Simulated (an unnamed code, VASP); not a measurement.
# BBi at 5 levels of theory: results, times and hardware

The system is a slab of composition BBi. A run at the HSE06 level (2 atoms, 6×6×1 k mesh) took 73 s in the unnamed code, on 4 threads of an Arm Neoverse N1.

Cell: 2 atoms, edges of 3.855, 3.855 and 24.600 Å, angles of 90°, 90° and 120°. Single points with forces and stress, run with the unnamed code. Settings: no spin polarisation.

| Method | Basis | k mesh | Gap (eV) | Largest force (eV/Å) | Wall time | Hardware | Notes |
| --- | --- | --- | --- | --- | --- | --- | --- |
| PBE | PAW, 420 eV | 6×6×1 | 0.48 | 0.048 | 2.2 s | 4 threads, Arm Neoverse N1 |  |
| r²SCAN | PAW, 500 eV | 12×12×1 | 0.65 | 0.001 | 14 s | 4 threads, Arm Neoverse N1 | also bands on a path |
| HSE06 | PAW, 420 eV | 6×6×1 | 0.85 | 0.018 | 73 s | 4 threads, Arm Neoverse N1 |  |
| PBE0 | PAW, 420 eV | 6×6×1 | 1.41 | 0.015 | 44 s | 1 × NVIDIA H100 + 2 threads, AMD EPYC 7R13 (Zen 3) | also bands on a path |

With matching settings and hardware, HSE06 took about 34 times as long as PBE. No ratio to PBE is drawn for r²SCAN or PBE0, since the runs differ in hardware or settings. The gap is 0.37 eV wider with HSE06 than with PBE.

The cell is the same as above. Single points with forces and stress, run with VASP 6.6.1. Settings: a 6×6×1 k mesh; no spin polarisation. Each run used 1 MPI rank on an AMD EPYC (Zen 5).

| Method | Basis | Gap (eV) | Largest force (eV/Å) | Notes |
| --- | --- | --- | --- | --- |
| PBE | PAW (B, Bi_d), 420 eV | 0.48 | 0.045 |  |
| r²SCAN | PAW (B, Bi_d), 460 eV | 0.66 | 0.018 | also fields on a grid |
| HSE06 | PAW (B, Bi_d), 420 eV | 0.85 | 0.020 |  |

The gap is 0.37 eV wider with HSE06 than with PBE.

The starting cell is the same as above. Relaxation of the atoms and part of the cell, computed with the unnamed code. Further output: fields on a grid. Settings: plane waves to 420 eV with PAW; a 6×6×1 k mesh; no spin polarisation. HSE06 took 2.3 min on one NVIDIA H100 GPU and 2 threads of an AMD EPYC 7R13 (Zen 3). Result: gap 0.83 eV.

Another structure of this composition, at the start: 2 atoms, edges of 3.877, 3.877 and 24.600 Å, angles of 90°, 90° and 120°. Relaxations of the atoms and part of the cell, computed with the unnamed code. Settings: a 12×12×1 k mesh; no spin polarisation. Each run used one NVIDIA H100 GPU and 2 threads of an AMD EPYC 7R13 (Zen 3).

| Method | Basis | Gap (eV) | Wall time |
| --- | --- | --- | --- |
| LDA | PAW, 420 eV | 0.42 | 28 s |
| r²SCAN | PAW, 500 eV | 0.65 | 18 s |

No ratio is drawn from the two times, since the runs differ in settings.

The HSE06 (unnamed code, single point) run was launched with `dft run input.yaml --threads 4 --pin off --max-ram 4608MiB --backend cpu --events-out ev --progress --plain --runs-dir out`.

Times are wall-clock times, each measured once on a host shared with other jobs, which makes it rough. Other jobs may have used the GPU too. The unnamed code was a development build of December 2026, and later builds may differ in speed. Gaps lie between the cell's highest filled and lowest empty level on the k mesh. Results belong to these settings; their convergence is not shown here.
